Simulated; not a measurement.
# The cost of calculations on B3H

B3H has 4 atoms, and is taken here with a charge of +1 and with spin multiplicity 4, which need not be its ground state. A run at the CCSDT(Q)/cc-pVTZ level (104 basis functions) took 39 s, on one NVIDIA H100 GPU and 2 threads of an AMD EPYC 7R13 (Zen 3).

Neighbour distances: B–B 1.55 to 1.85 Å, B–H 1.18 Å. Single points, run with an electronic-structure code. Settings: unrestricted.

| Method | Basis | Energy (hartree) | Correlation energy (hartree) | Wall time | Hardware | Notes |
| --- | --- | --- | --- | --- | --- | --- |
| PBE | cc-pVTZ (104 functions) | −74.43207 | – | 7.0 s | 1 × NVIDIA H100 + 2 threads, AMD EPYC 7R13 (Zen 3) |  |
| r²SCAN | cc-pVTZ (104 functions) | −74.51373 | – | 5.0 s | 1 × NVIDIA H100 + 2 threads, AMD EPYC 7R13 (Zen 3) |  |
| HF | cc-pVTZ (104 functions) | −74.11229 | – | 2.2 s | 1 thread, AMD EPYC 7R13 (Zen 3) |  |
| B3LYP | cc-pVTZ (104 functions) | −74.56492 | – | 4.6 s | 1 × NVIDIA H100 + 2 threads, AMD EPYC 7R13 (Zen 3) |  |
| PBE0 | cc-pVTZ (104 functions) | −74.44798 | – | 7.5 s | 1 × NVIDIA H100 + 2 threads, AMD EPYC 7R13 (Zen 3) |  |
| ωB97M-V | cc-pVTZ (104 functions) | −74.51753 | – | 8.5 s | 1 × NVIDIA H100 + 2 threads, AMD EPYC 7R13 (Zen 3) |  |
| B2PLYP | cc-pVTZ (104 functions) | −74.47412 | – | 8.5 s | 1 × NVIDIA H100 + 2 threads, AMD EPYC 7R13 (Zen 3) | 3 frozen orbitals |
| RPA@PBE | cc-pVTZ (104 functions) | −74.48939 | −0.40117 | 8.0 s | 1 × NVIDIA H100 + 2 threads, AMD EPYC 7R13 (Zen 3) | 3 frozen orbitals |
| CCSD(T) | cc-pVTZ (104 functions) | −74.34125 | −0.22896 | 7.5 s | 1 × NVIDIA H100 + 2 threads, AMD EPYC 7R13 (Zen 3) | 3 frozen orbitals |
| CCSD(T) | def2-QZVPP (201 functions) | −74.35632 | −0.23928 | 19 s | 4 threads, Arm Neoverse V2 | 3 frozen orbitals |
| CCSDT | STO-3G (16 functions) | −73.28550 | −0.12072 | 0.93 s | 1 thread, Arm Neoverse V2 | 3 frozen orbitals; density fitting |
| CCSDT(Q) | cc-pVTZ (104 functions) | −74.34389 | −0.23160 | 39 s | 1 × NVIDIA H100 + 2 threads, AMD EPYC 7R13 (Zen 3) | 3 frozen orbitals |

No ratio to PBE/cc-pVTZ is drawn for the higher levels, because of different hardware or settings or searches for a lower state. CCSDT(Q)/cc-pVTZ lies 2.64 millihartree below CCSD(T)/cc-pVTZ.

The CCSDT(Q)/cc-pVTZ run was launched with `dft run in.yaml --threads 2 --pin off --events-out ev --progress --plain --max-ram 24576MiB --backend cuda --devices 0, --max-vram 18GiB`.

Each time is the wall time of a single run on a shared host, where other jobs can slow it. Other jobs may have used the GPU too. The program was a development build of December 2026, and later builds may differ in speed. Unless noted, its times include a search for a lower state from other starts. The results hold for the settings shown, and need not be converged.
